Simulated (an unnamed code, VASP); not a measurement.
# Timings for Hg2I: PBE and r²SCAN

The system is a crystal of composition Hg2I. A run at the r²SCAN level (3 atoms, 8×8×9 k mesh) needed 7.0 min in VASP, with 1 MPI rank on an Intel Xeon.

Starting cell: 6 atoms, space group P6/mmm, edges of 5.169, 5.169 and 9.582 Å, angles of 90°, 90° and 120°, 36.95 Å³ per atom. Relaxation of cell and atoms, run with the unnamed code. Settings: plane waves to 420 eV with PAW; a 4×4×2 k mesh; no spin polarisation; PBE. Result: relaxed volume 65.52 Å³/atom, gap 1.65 eV.

Another cell: 3 atoms, space group P6/mmm, edges of 5.129, 5.129 and 3.699 Å, angles of 90°, 90° and 60°, 28.09 Å³ per atom. Single point with forces and stress, computed with VASP 6.6.1. Settings: plane waves to 550 eV with PAW (Hg, I); an 8×8×9 k mesh; no spin polarisation. r²SCAN took 7.0 min with 1 MPI rank on an Intel Xeon. Result: no gap, pressure 4.0 GPa.

The time of r²SCAN includes a first step with PBE, which took 1.7 min.

Each step of the r²SCAN run was launched with `mpirun -np 1 vasp_std > vasp.out`.

Each time is the wall time of a single run on a shared host, where other jobs can slow it. Gaps are read on the k mesh, which can miss the band edges. Results belong to these settings; their convergence is not shown here.
